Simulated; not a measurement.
# What PBE and HSE06 cost for CuIn15O23

The system is a supercell of composition CuIn15O23 with a charge of +1 per cell. A run at the HSE06 level (39 atoms, 1×1×1 shifted k mesh) needed 3.0 min, on 8 threads of an Intel Xeon Platinum 8488C (Sapphire Rapids), building on an earlier run. Every run below took under five minutes.

Cell: 39 atoms, edges of 8.910 Å, angles of 109.5°, 13.96 Å³ per atom. Single points with forces, computed with an electronic-structure code. Settings: a 1×1×1 shifted k mesh; spin-polarised; total moment held. Each run used 8 threads of an Intel Xeon Platinum 8488C (Sapphire Rapids).
- PBE (plane waves to 550 eV with PAW (an earlier set)): 13 s; gap 0.96 eV, largest force 0.007 eV/Å, net moment 1.00 μB
- r²SCAN (plane waves to 500 eV with PAW (an earlier set)): 21 s; gap 1.52 eV, largest force 0.234 eV/Å, net moment 1.00 μB
- HSE06 (plane waves to 420 eV with PAW (an earlier set); started from an earlier run; also populations, field gradients and analysis of states): 3.0 min; gap 3.80 eV, largest force 0.454 eV/Å, net moment 1.00 μB

No ratio to PBE is drawn for r²SCAN or HSE06, since the runs differ in settings.

The HSE06 run was launched with `dft run input.yaml --threads 8 --pin off --max-ram 18841MiB --backend cpu --events-out ev --progress --plain --runs-dir out`.

Each time is the wall time of a single run on a host shared with other jobs, which makes it rough. The program was a development build of December 2026, and later builds may differ in speed. With spin, its times can include a search for a lower state. Gaps lie between the cell's highest filled and lowest empty level on the k mesh. The 1×1×1 mesh is coarse, and a denser one would cost more. The results hold for the settings shown, and need not be converged.
